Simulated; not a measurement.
# How long does CCSD(T) take for CH4Si2?

CH4Si2 has 7 atoms, and is taken here as neutral and with spin multiplicity 1. A run at the CCSD(T)/def2-TZVPP level (171 basis functions) took 13 s, on 2 threads of an Arm Neoverse V2. Every run below took under a minute.

Neighbour distances: Si–Si 2.53 Å, Si–C 1.74 to 1.79 Å, Si–H 1.49 to 1.59 Å, C–H 1.08 Å. Single points, computed with an electronic-structure code. Settings: def2-TZVPP (171 functions). Hardware for each run: 2 threads of an Arm Neoverse V2.

| Method | Energy (hartree) | Correlation energy (hartree) | HOMO–LUMO gap (eV) | Wall time | Notes |
| --- | --- | --- | --- | --- | --- |
| PBE-D4 | −619.10484 | – | – | 1.4 s |  |
| r²SCAN-D4 | −619.37382 | – | – | 2.7 s |  |
| B3LYP-D4 | −619.50648 | – | – | 1.9 s |  |
| PBE0-D4 | −619.16217 | – | 5.57 | 1.7 s |  |
| ωB97M-V | −619.38938 | – | – | 6.0 s |  |
| CCSD(T) | −618.46805 | −0.45651 | – | 13 s | 11 frozen orbitals |

On like hardware and at like settings, r²SCAN-D4 took about 2.0 times as long as PBE-D4, ωB97M-V about 4.5 times and CCSD(T) about 9.6 times.

The CCSD(T) run was launched with `dft run in.yaml --threads 2 --pin off --events-out ev --progress --plain --max-ram 4352MiB`.

Times are wall-clock times, each measured once on a host shared with other jobs, which makes it rough. The program was a development build of December 2026, and later builds may differ in speed. Unless noted, its times include a search for a lower state from other starts. Results belong to these settings; their convergence is not shown here.
